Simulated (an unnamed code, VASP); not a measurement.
# What r²SCAN cost for Pd2AgCd

The system is a crystal of composition Pd2AgCd. A relaxation of cell and atoms at the r²SCAN level (4 atoms, 12×12×12 k mesh) needed 96 s in the unnamed code, on 1 thread of an AMD EPYC 7R43 (Zen 3).

Starting cell: 4 atoms, space group Fm-3m, edges of 4.581 Å, angles of 60°, 17.00 Å³ per atom. Relaxation of cell and atoms, computed with the unnamed code. Settings: plane waves to 500 eV with PAW; a 12×12×12 k mesh; no spin polarisation. r²SCAN took 96 s on 1 thread of an AMD EPYC 7R43 (Zen 3). Result: relaxed volume 16.48 Å³/atom, no gap.

The cell is the same as at the start above. Single point with fields on a grid, run with VASP 6.6.1. Settings: plane waves to 500 eV with PAW (Ag, Cd, Pd); a 6×6×6 k mesh; no spin polarisation; PBE. Result: no gap, pressure 0.2 GPa.

The r²SCAN run was launched with `dft run input.yaml --threads 1 --pin off --max-ram 2560MiB --backend cpu --events-out ev --progress --plain --runs-dir out`.

Times are wall-clock times, each measured once on a host shared with other jobs, which makes it rough. The unnamed code was a development build of December 2026, and later builds may differ in speed. Results belong to these settings; their convergence is not shown here.
